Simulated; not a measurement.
# How long does PBE0 take for C2H7BSeSi?

C2H7BSeSi (SMILES BC1([SiH3])C[Se]1) has 12 atoms, and is taken here as neutral and with spin multiplicity 1. A geometry optimisation at the PBE0/def2-SVP level (127 basis functions) needed 40 s, on 2 threads of an AMD EPYC 7R13 (Zen 3).

Neighbour distances at the start include: C–Se 1.94 to 1.99 Å, Si–C 1.84 Å, C–C 1.42 Å, B–C 1.53 Å. Geometry optimisations, computed with an electronic-structure code. Settings: def2-SVP (127 functions).
- PBE-D4: 21 s on 4 threads of an Arm Neoverse V1; energy −2795.16890 hartree, dipole 2.19 D
- PBE0: 40 s on 2 threads of an AMD EPYC 7R13 (Zen 3); energy −2795.28578 hartree, dipole 2.14 D

No cost ratio is given, since the runs differ in hardware and settings.

The PBE0 run was launched with `dft run input.yaml --threads 2 --pin off --max-ram 3072MiB --backend cpu --events-out ev --progress --plain --runs-dir out`.

Times are wall-clock times, each measured once on a shared host, where other jobs can slow it. The times of the program are those of a development build of December 2026. Unless noted, its times include a search for a lower state from other starts. The results hold for the settings shown, and need not be converged.
